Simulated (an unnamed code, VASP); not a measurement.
# Timings for MoSe2: PBE, G₀W₀@PBEsol and more

The system is a crystal of composition MoSe2. A run at the G₀W₀@PBEsol level (12 atoms, 6×6×1 k mesh) took 45 s in the unnamed code, on one NVIDIA H100 GPU and 2 threads of an AMD EPYC 7R13 (Zen 3).

Cell: 12 atoms, space group P-3m1, edges of 3.321, 3.321 and 36.044 Å, angles of 90°, 90° and 120°, 28.69 Å³ per atom. Single points, computed with the unnamed code. Settings: no spin polarisation.

| Method | Basis | k mesh | Gap (eV) | Pressure (GPa) | Largest force (eV/Å) | Wall time | Hardware | Notes |
| --- | --- | --- | --- | --- | --- | --- | --- | --- |
| PBE | PAW (an earlier set), 420 eV | 6×6×1 | 1.17 | 1.0 | 0.262 | 1.4 s | 8 threads, AMD EPYC 9R45 (Zen 5) | also forces and stress |
| r²SCAN | PAW, 500 eV | 12×12×2 | 1.26 | – | 0.020 | 15 s | 1 × NVIDIA H100 + 2 threads, AMD EPYC 7R13 (Zen 3) | also forces, stress and bands on a path |
| HSE06 | PAW, 420 eV | 6×6×1 | 1.65 | – | 0.335 | 2.8 min | 1 × NVIDIA H100 + 2 threads, AMD EPYC 7R13 (Zen 3) | also forces, stress and bands on a path |
| PBE0 | PAW, 420 eV | 6×6×1 | 2.31 | – | 0.324 | 2.9 min | 1 × NVIDIA H100 + 2 threads, AMD EPYC 7R13 (Zen 3) | also forces, stress and bands on a path |
| G₀W₀@PBEsol | PAW, 420 eV | 6×6×1 | 1.45 | – | – | 45 s | 1 × NVIDIA H100 + 2 threads, AMD EPYC 7R13 (Zen 3) | 667 empty bands; screening to 90 eV; contour deformation |

No ratio to PBE is drawn for the higher levels, since the runs differ in hardware and settings. The 1.45 eV of G₀W₀@PBEsol is a quasiparticle gap; its starting point has 1.14 eV.

Starting cell: 6 atoms, space group P6_3/mmc, edges of 3.288, 3.288 and 12.900 Å, angles of 90°, 90° and 120°, 20.13 Å³ per atom. Relaxations of cell and atoms, computed with VASP 6.6.1. Settings: a 9×9×2 k mesh; no spin polarisation.

| Method | Basis | Relaxed volume (Å³/atom) | Gap (eV) | Hardware |
| --- | --- | --- | --- | --- |
| PBE | PAW (Mo_sv, Se), 600 eV | 23.29 | 1.39 | 2 MPI ranks, Intel Xeon 6975P-C (Granite Rapids) |
| r²SCAN-D4 | PAW (Mo_sv, Se), 550 eV | 20.80 | 1.11 | 1 MPI rank, Intel Xeon 6975P-C (Granite Rapids) |

Each step of the r²SCAN-D4 run was launched with `mpirun -np 1 vasp_std > vasp.out`.

Times are wall-clock times, each measured once on a host shared with other jobs, which makes it rough. Other jobs may have used the GPU too. The times of the unnamed code are those of a development build of December 2026. Gaps are read on the k mesh, which can miss the band edges. The results hold for the settings shown, and need not be converged.
